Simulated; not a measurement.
# Timings for CH6BS: PBE, CCSD(T) and more

CH6BS (SMILES CB[SH2+]) has 9 atoms, and is taken here with a charge of +1 and with spin multiplicity 1. A run at the CCSD(T)/def2-TZVPP level (188 basis functions) finished in 29 s, on 2 threads of an Arm Neoverse V2.

Neighbour distances include: B–S 1.92 Å, B–C 1.52 Å, S–H 1.35 Å, C–H 1.09 to 1.10 Å. Single points, run with an electronic-structure code. Settings: def2-TZVPP (188 functions). Each run used 2 threads of an Arm Neoverse V2.
- PBE-D4: 1.6 s; energy −464.23283 hartree
- r²SCAN-D4: 3.5 s; energy −464.43658 hartree
- B3LYP-D4: 2.3 s; energy −464.54476 hartree
- PBE0-D4: 2.4 s; energy −464.28334 hartree, HOMO–LUMO gap 7.85 eV
- ωB97M-V: 7.0 s; energy −464.43468 hartree
- CCSD(T) (7 frozen orbitals): 29 s; energy −463.87275 hartree, correlation energy −0.51889 hartree

On like hardware and at like settings, r²SCAN-D4 took about 2.1 times as long as PBE-D4, ωB97M-V about 4.2 times and CCSD(T) about 17 times.

The CCSD(T) run was launched with `dft run in.yaml --threads 2 --pin off --events-out ev --progress --plain --max-ram 4352MiB`.

Each time is the wall time of a single run on a host shared with other jobs, which makes it rough. The times of the program are those of a development build of December 2026. Unless noted, its times include a search for a lower state from other starts. The results hold for the settings shown, and need not be converged.
